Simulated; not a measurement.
# K32Cl33 at 2 levels of theory: results, times and hardware

The system is a supercell of composition K32Cl33. A run at the HSE06 level (65 atoms, 1×1×1 shifted k mesh) finished in 44 s, on one NVIDIA GB200 GPU and 8 threads of an Arm Neoverse V2.

Cell: 65 atoms, edges of 12.487 Å, angles of 90°, 29.96 Å³ per atom. Single points with forces, populations and analysis of states, run with an electronic-structure code. Settings: a 1×1×1 shifted k mesh; spin-polarised; symmetry off. Each run used one NVIDIA GB200 GPU and 8 threads of an Arm Neoverse V2.
- r²SCAN (plane waves to 500 eV with PAW): 8.2 s; gap 1.18 eV, largest force 0.071 eV/Å, net moment 1.00 μB
- HSE06 (plane waves to 420 eV with PAW): 44 s; largest force 0.059 eV/Å

No ratio is drawn from the two times, since the runs differ in settings. At one k point in this cell, the results of HSE06 may be off.

The HSE06 run was launched with `dft run in.yaml --threads 8 --pin off --max-ram 118750MiB --runs-dir r --events-out ev --progress --plain --backend cuda --devices 0, --max-vram 170GiB`.

Times are wall-clock times, each measured once on a host shared with other jobs, which makes it rough. Other jobs may have used the GPU too. The program was a development build of December 2026, and later builds may differ in speed. With spin, its times can include a search for a lower state. Gaps lie between the cell's highest filled and lowest empty level on the k mesh. Results belong to these settings; their convergence is not shown here.
